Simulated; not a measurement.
What PBE and CCSD(T) cost for C2H2BS

C2H2BS has 6 atoms, and is taken here as neutral and with spin multiplicity 2. A run at the CCSD(T)/def2-TZVPP level (163 basis functions) finished in 39 s, on 2 threads of an Arm Neoverse V1. Every run below took under a minute.

Neighbour distances include: C–S 1.62 Å, C–C 1.37 Å, B–C 1.43 to 1.54 Å, C–H 1.08 Å. Single points, run with an electronic-structure code. Settings: def2-TZVPP (163 functions); unrestricted. Each one ran with 2 threads of an Arm Neoverse V1.

Method     Energy (hartree)  Correlation energy (hartree)  Wall time  Notes
PBE-D4     −500.11747        –                             6.5 s
r²SCAN-D4  −500.33513        –                             13 s
B3LYP-D4   −500.45274        –                             4.5 s
PBE0-D4    −500.15631        –                             4.8 s
ωB97M-V    −500.35562        –                             17 s
CCSD(T)    −499.69709        −0.60714                      39 s       8 frozen orbitals

No ratio to PBE-D4 is drawn for the higher levels, because of different settings or searches for a lower state.

The CCSD(T) run was launched with:
    dft run in.yaml --threads 2 --pin off --events-out ev --progress --plain --max-ram 4352MiB

Times are wall-clock times, each measured once on a shared host, where other jobs can slow it. The times of the program are those of a development build of December 2026. Unless noted, its times include a search for a lower state from other starts. The results hold for the settings shown, and need not be converged.
